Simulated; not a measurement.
What HF and r²SCAN cost for C2H8Si2

C2H8Si2 (SMILES [SiH2]=CC[SiH3]) has 12 atoms, and is taken here as neutral and with spin multiplicity 1. A run at the r²SCAN-D4/def2-SVP level (104 basis functions) took 3.3 s, on 2 threads of an Intel Xeon at 2.5 GHz (Skylake/Cascade Lake). Every run below took under ten seconds.

Neighbour distances: Si–C 1.75 to 1.91 Å, C–C 1.50 Å, Si–H 1.45 to 1.47 Å, C–H 1.08 to 1.09 Å. Single points, computed with an electronic-structure code. Each one ran with 2 threads of an Intel Xeon at 2.5 GHz (Skylake/Cascade Lake).

Method     Basis                     Energy (hartree)  Wall time  Notes
r²SCAN-D4  def2-SVP (104 functions)  −659.59422        3.3 s      no search from other starts
HF         STO-3G (36 functions)     −650.57594        0.43 s

No cost ratio is given, since the runs differ in settings.

The r²SCAN-D4/def2-SVP run was launched with:
    dft run input.yaml --threads 2 --pin off --max-ram 4350MiB --events-out events.jsonl --progress --plain --runs-dir runs

Each time is the wall time of a single run on a shared host, where other jobs can slow it. The program was a development build of December 2026, and later builds may differ in speed. Unless noted, its times include a search for a lower state from other starts. The results hold for the settings shown, and need not be converged.
